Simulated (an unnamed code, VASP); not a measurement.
# Re at 8 levels of theory: results, times and hardware

The system is a crystal of composition Re. A relaxation of cell and atoms at the B3LYP level (2 atoms, 6×6×3 k mesh) took 2.0 min in the unnamed code, on 2 threads of an Intel Xeon at 2.5 GHz (Skylake/Cascade Lake).

Starting cell: 2 atoms, space group P6_3/mmc, edges of 2.761, 2.761 and 4.458 Å, angles of 90°, 90° and 120°, 14.71 Å³ per atom. Relaxations of cell and atoms, run with the unnamed code. Settings: no spin polarisation.

| Method | Basis | k mesh | Relaxed volume (Å³/atom) | Gap (eV) | Wall time | Hardware | Notes |
| --- | --- | --- | --- | --- | --- | --- | --- |
| PBE | PAW, 420 eV | 11×11×6 | 14.95 | none | 8.7 s | 2 threads, Intel Xeon at 2.5 GHz (Skylake/Cascade Lake) |  |
| r²SCAN+rVV10 | PAW, 500 eV | 11×11×6 | 14.60 | none | 13 s | 2 threads, Arm Neoverse V1 |  |
| HF | PAW, 420 eV | 6×6×3 | 14.60 | none | 2.1 min | 2 threads, Intel Xeon at 2.5 GHz (Skylake/Cascade Lake) |  |
| B3LYP | PAW, 420 eV | 6×6×3 | 15.06 | none | 2.0 min | 2 threads, Intel Xeon at 2.5 GHz (Skylake/Cascade Lake) | also fields on a grid |
| HSE06 | PAW, 420 eV | 6×6×3 | 14.55 | none | 2.8 min | 2 threads, Intel Xeon at 2.5 GHz (Skylake/Cascade Lake) | also fields on a grid |
| PBEsol0 | PAW, 420 eV | 6×6×3 | 14.29 | none | 2.2 min | 2 threads, Intel Xeon at 2.5 GHz (Skylake/Cascade Lake) |  |

No ratio to PBE is drawn for the higher levels, since the runs differ in hardware or settings.

Another cell: 4 atoms, space group P6_3/mmc, edges of 2.766, 2.766 and 8.939 Å, angles of 90°, 90° and 120°, 14.81 Å³ per atom. Single points with forces and stress, run with VASP 6.6.1. Settings: no spin polarisation.

| Method | Basis | k mesh | Gap (eV) | Pressure (GPa) | Hardware | Notes |
| --- | --- | --- | --- | --- | --- | --- |
| PBE | PAW (Re), 600 eV | 6×6×2 | none | 3.6 | 1 MPI rank, Intel Xeon |  |
| r²SCAN | PAW (Re), 520 eV | 11×11×3 | none | −3.1 | 1 MPI rank, Intel Xeon 6975P-C (Granite Rapids) | also fields on a grid |
| PBE0 | PAW (Re), 520 eV | 6×6×2 | none | −11.6 | 1 × NVIDIA H100 + 1 MPI rank, AMD EPYC 7R13 (Zen 3) | also fields on a grid |

The B3LYP run was launched with `dft run input.yaml --threads 2 --pin off --max-ram 5632MiB --backend cpu --events-out ev --progress --plain --runs-dir out`.

Times are wall-clock times, each measured once on a shared host, where other jobs can slow it. The times of the unnamed code are those of a development build of December 2026. The 6×6×3 mesh is coarse, and a denser one would cost more. The results hold for the settings shown, and need not be converged.
